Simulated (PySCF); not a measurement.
# How long does PBE0 take for C5H4NO?

C5H4NO (SMILES O=C1C=C[N]C=C1) has 11 atoms, and is taken here as neutral and with spin multiplicity 2. A run at the PBE0-D3(BJ)/def2-TZVP level (241 basis functions) needed 46 s in PySCF, on 1 thread of an Arm Neoverse N1.

Neighbour distances: C–O 1.25 Å, C–N 1.34 Å, C–C 1.38 to 1.44 Å, C–H 1.09 to 1.10 Å. Single points, run with PySCF 2.14.0 (with in-house routines). Settings: def2-TZVP (241 functions); unrestricted; density fitting. Hardware for each run: 1 thread of an Arm Neoverse N1.
- M06-L: 1.8 min; energy −322.93046 hartree, dipole 1.17 D
- PBE0-D3(BJ): 46 s; energy −322.61314 hartree, dipole 1.20 D

No cost ratio is given, since the runs differ in settings.

Each time is the wall time of a single run on a shared host, where other jobs can slow it. The results hold for the settings shown, and need not be converged.
